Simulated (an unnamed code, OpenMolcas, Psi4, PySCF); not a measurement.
# The cost of calculations on BCl2F

BCl2F (SMILES FB(Cl)Cl) has 4 atoms, and is taken here as neutral and with spin multiplicity 1. A run at the CCSD(T)/def2-TZVPP level (146 basis functions) finished in 2.5 s in the unnamed code, on 4 threads of an Arm Neoverse V2.

Neighbour distances: B–Cl 1.74 Å, B–F 1.31 Å. The geometry need not be a minimum. Single points, run with the unnamed code.

| Method | Basis | Energy (hartree) | Correlation energy (hartree) | HOMO–LUMO gap (eV) | Wall time | Hardware | Notes |
| --- | --- | --- | --- | --- | --- | --- | --- |
| LDA | def2-TZVPP (146 functions) | −1041.44189 | – | – | 0.40 s | 4 threads, Arm Neoverse V2 |  |
| PBE-D4 | def2-TZVPP (146 functions) | −1044.81228 | – | – | 0.60 s | 4 threads, Arm Neoverse V2 |  |
| B97M-V | def2-TZVPP (146 functions) | −1045.05676 | – | – | 2.2 s | 4 threads, Arm Neoverse V2 |  |
| r²SCAN-D4 | def2-TZVPP (146 functions) | −1045.20282 | – | – | 1.4 s | 4 threads, Arm Neoverse V2 |  |
| HF | 3-21G (44 functions) | −1038.17574 | – | 15.84 | 0.34 s | 1 thread, Arm Neoverse V2 |  |
| B3LYP-D4 | def2-TZVPP (146 functions) | −1045.35417 | – | – | 0.85 s | 4 threads, Arm Neoverse V2 |  |
| PBE0-D4 | def2-TZVPP (146 functions) | −1044.88920 | – | 8.41 | 0.75 s | 4 threads, Arm Neoverse V2 |  |
| ωB97M-V | def2-TZVPP (146 functions) | −1045.24429 | – | – | 2.5 s | 4 threads, Arm Neoverse V2 |  |
| PBE-QIDH | def2-TZVPP (146 functions) | −1044.70571 | – | – | 1.4 s | 4 threads, Arm Neoverse V2 | 12 frozen orbitals |
| MP2 | def2-QZVPP (254 functions) | −1044.16602 | −0.78654 | – | 3.0 s | 4 threads, Arm Neoverse V2 | 12 frozen orbitals |
| RPA@PBE | def2-TZVPP (146 functions) | −1044.43271 | −1.13083 | – | 1.2 s | 4 threads, Arm Neoverse V2 | 12 frozen orbitals |
| CCSD(T) | def2-TZVPP (146 functions) | −1044.12669 | −0.77793 | – | 2.5 s | 4 threads, Arm Neoverse V2 | 12 frozen orbitals |
| CCSDT | STO-3G (28 functions) | −1031.80830 | −0.09442 | – | 0.89 s | 1 thread, Arm Neoverse V1 | 12 frozen orbitals |
| CCSDT(Q) | STO-3G (28 functions) | −1031.80829 | −0.09441 | – | 1.3 s | 1 thread, Arm Neoverse V1 | 12 frozen orbitals |
| CCSDTQ | STO-3G (28 functions) | −1031.80821 | −0.09433 | – | 39 s | 1 thread, Arm Neoverse V1 | 12 frozen orbitals |
| full CI | STO-3G (28 functions) | −1031.80813 | – | – | 6.3 s | 1 thread, Arm Neoverse V1 | 12 frozen orbitals |

With matching settings and hardware, PBE-QIDH/def2-TZVPP took about 0.67 times as long as B97M-V/def2-TZVPP, RPA@PBE/def2-TZVPP about 0.58 times and CCSD(T)/def2-TZVPP about 1.2 times. A ratio under one can come from fewer iterations or a quieter host. No ratio to B97M-V/def2-TZVPP is drawn for some of the others, because of different hardware or settings or a very short run.

The geometry is the same as above. Single points, computed with Psi4 1.11. Settings: 6-311+G** (104 functions).

| Method | Energy (hartree) | Correlation energy (hartree) | HOMO–LUMO gap (eV) | Dipole (D) | Hardware | Notes |
| --- | --- | --- | --- | --- | --- | --- |
| PBE | −1044.78584 | – | 5.94 | 0.24 | 1 thread, Intel Xeon 6975P-C (Granite Rapids) | also forces |
| r²SCAN | −1045.17555 | – | 6.67 | 0.23 | 1 thread, Intel Xeon Platinum 8259CL (Cascade Lake) |  |
| HF | −1043.32026 | – | 14.17 | 0.30 | 1 thread, Intel Xeon 6975P-C (Granite Rapids) | also forces |
| HSE06 | −1044.91041 | – | 7.60 | 0.27 | 1 thread, Intel Xeon 6975P-C (Granite Rapids) | also forces |
| DSD-PBEP86 | −1044.40736 | – | – | – | 1 thread, Intel Xeon 6975P-C (Granite Rapids) | 12 frozen orbitals; density fitting for correlation |
| MP2 | −1043.88726 | −0.56700 | – | – | 1 thread, Intel Xeon 6975P-C (Granite Rapids) | 12 frozen orbitals |
| MP3 | −1043.90533 | −0.58507 | – | – | 1 thread, Intel Xeon 6975P-C (Granite Rapids) | 12 frozen orbitals |
| CCSD(T) | −1043.92811 | −0.60785 | – | – | 1 thread, Intel Xeon 6975P-C (Granite Rapids) | 12 frozen orbitals |

MP2 gives 93 % of the correlation energy of CCSD(T).

The geometry is the same as above. Single points, computed with PySCF 2.14.0. Settings: 6-311+G** (104 functions). Hardware for each run: 1 thread of an Arm Neoverse V2.

| Method | Energy (hartree) | Correlation energy (hartree) | HOMO–LUMO gap (eV) | Dipole (D) | Notes |
| --- | --- | --- | --- | --- | --- |
| PBE | −1044.78584 | – | 5.94 | 0.24 |  |
| r²SCAN | −1045.17570 | – | 6.67 | 0.23 |  |
| B3LYP | −1045.32552 | – | 7.88 | 0.28 |  |
| B2PLYP | −1044.91212 | – | – | – | 12 frozen orbitals |
| CCSD(T) | −1043.92811 | −0.60785 | – | – | 12 frozen orbitals |

The geometry is the same as above. Single points, computed with OpenMolcas 26.06. Settings: 6-311+G** (104 functions). Each one ran with 1 thread of an Arm Neoverse V1.

| Method | Energy (hartree) | Correlation energy (hartree) | HOMO–LUMO gap (eV) | Dipole (D) | Notes |
| --- | --- | --- | --- | --- | --- |
| PBE | −1044.78584 | – | 5.94 | 0.24 | also forces |
| r²SCAN | −1045.17569 | – | 6.67 | 0.23 | also forces |
| HF | −1043.32026 | – | 14.17 | 0.30 | also forces |
| PBE0 | −1044.86188 | – | 8.39 | 0.26 | also forces |
| B2PLYP | −1044.91212 | – | – | – | 12 frozen orbitals |
| MP2 | −1043.88726 | −0.56700 | – | – | 12 frozen orbitals |
| CCSD(T) | −1043.92811 | −0.60785 | – | – | 12 frozen orbitals; Cholesky decomposition |

The CCSD(T)/def2-TZVPP run was launched with `dft run in.yaml --threads 4 --pin off --events-out ev --progress --plain --max-ram 9574MiB`.

Times are wall-clock times, each measured once on a host shared with other jobs, which makes it rough. The times of the unnamed code are those of a development build of December 2026. Unless noted, its times include a search for a lower state from other starts. Results belong to these settings; their convergence is not shown here.
